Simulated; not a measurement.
# C2H5FOSi at 2 levels of theory: results, times and hardware

C2H5FOSi (SMILES O=CC[SiH2]F) has 10 atoms, and is taken here as neutral and with spin multiplicity 3, which need not be its ground state. A run at the CCSD(T)/def2-SVP level (99 basis functions) finished in 18 s, on 2 threads of an Intel Xeon Platinum 8559C (Emerald Rapids). Every run below took under a minute.

Neighbour distances include: Si–F 1.63 Å, Si–C 1.89 Å, C–O 1.31 Å, C–C 1.52 Å. Single points, run with an electronic-structure code. Settings: unrestricted. Hardware for each run: 2 threads of an Intel Xeon Platinum 8559C (Emerald Rapids).
- MP2 (def2-TZVPP, 236 functions; 9 frozen orbitals): 11 s; energy −542.84842 hartree, correlation energy −0.86968 hartree
- CCSD(T) (def2-SVP, 99 functions; 9 frozen orbitals): 18 s; energy −542.31253 hartree, correlation energy −0.75040 hartree

No cost ratio is given, since the runs differ in settings.

The CCSD(T)/def2-SVP run was launched with `dft run input.yaml --threads 2 --pin off --max-ram 4350MiB --events-out events.jsonl --progress --plain --runs-dir runs`.

Times are wall-clock times, each measured once on a shared host, where other jobs can slow it. The program was a development build of December 2026, and later builds may differ in speed. Unless noted, its times include a search for a lower state from other starts. The results hold for the settings shown, and need not be converged.
